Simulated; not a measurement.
# The cost of calculations on CuSi2H4F

CuSi2H4F has 8 atoms, and is taken here as neutral and with spin multiplicity 1. A run at the r²SCAN-D4/def2-SVP level (101 basis functions) took 9.9 s, on 1 thread of an AMD EPYC (Zen 3). Every run below took under a minute.

Neighbour distances include: Cu–Si 2.83 to 2.93 Å, Si–Si 2.24 Å, Si–F 1.61 Å, Cu–H 1.52 to 1.53 Å. Single points, computed with an electronic-structure code. Hardware for each run: 1 thread of an AMD EPYC (Zen 3).
- r²SCAN-D4 (def2-SVP, 101 functions; no search from other starts): 9.9 s; energy −2321.06859 hartree, HOMO–LUMO gap 1.35 eV
- HF (STO-3G, 45 functions): 16 s; energy −2291.78923 hartree

No ratio is drawn from the two times, since the runs differ in settings. A busy host probably lengthened the run of HF/STO-3G.

The r²SCAN-D4/def2-SVP run was launched with `dft run input.yaml --threads 1 --pin off --max-ram 2610MiB --events-out events.jsonl --progress --plain --runs-dir runs`.

Each time is the wall time of a single run on a shared host, where other jobs can slow it. The program was a development build of December 2026, and later builds may differ in speed. Unless noted, its times include a search for a lower state from other starts. Results belong to these settings; their convergence is not shown here.
